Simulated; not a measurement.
# How long does r²SCAN take for NaHg?

The system is a crystal of composition NaHg. A run at the r²SCAN level (2 atoms, 14×14×14 k mesh) took 38 s, on 1 thread of an Arm Neoverse V2.

Cell: 2 atoms, space group Pm-3m, edges of 3.753 Å, angles of 90°, 26.42 Å³ per atom. Single points with forces, stress, bands on a path, DOS, Bader charges, populations and fields on a grid, run with an electronic-structure code. Settings: a 14×14×14 k mesh; no spin polarisation. Hardware for each run: 1 thread of an Arm Neoverse V2.
- PBE (plane waves to 420 eV with PAW): 19 s; no gap, pressure 0.0 GPa
- PBEsol (plane waves to 420 eV with PAW): 19 s; no gap, pressure −1.5 GPa
- r²SCAN (plane waves to 500 eV with PAW): 38 s; no gap, pressure −1.2 GPa

No ratio to PBE is drawn for r²SCAN, since the runs differ in settings.

Starting cell: 2 atoms, space group Pm-3m, edges of 3.439 Å, angles of 90°, 20.33 Å³ per atom. Relaxation of cell and atoms, run with an electronic-structure code. Settings: plane waves to 500 eV with PAW; a 12×12×12 k mesh; no spin polarisation. r²SCAN took 42 s on 1 thread of an Arm Neoverse V2. Result: relaxed volume 24.77 Å³/atom, no gap.

The r²SCAN (single point) run was launched with `dft run input.yaml --threads 1 --pin off --max-ram 2560MiB --backend cpu --events-out ev --progress --plain --runs-dir out`.

Each time is the wall time of a single run on a host shared with other jobs, which makes it rough. The program was a development build of December 2026, and later builds may differ in speed. The results hold for the settings shown, and need not be converged.
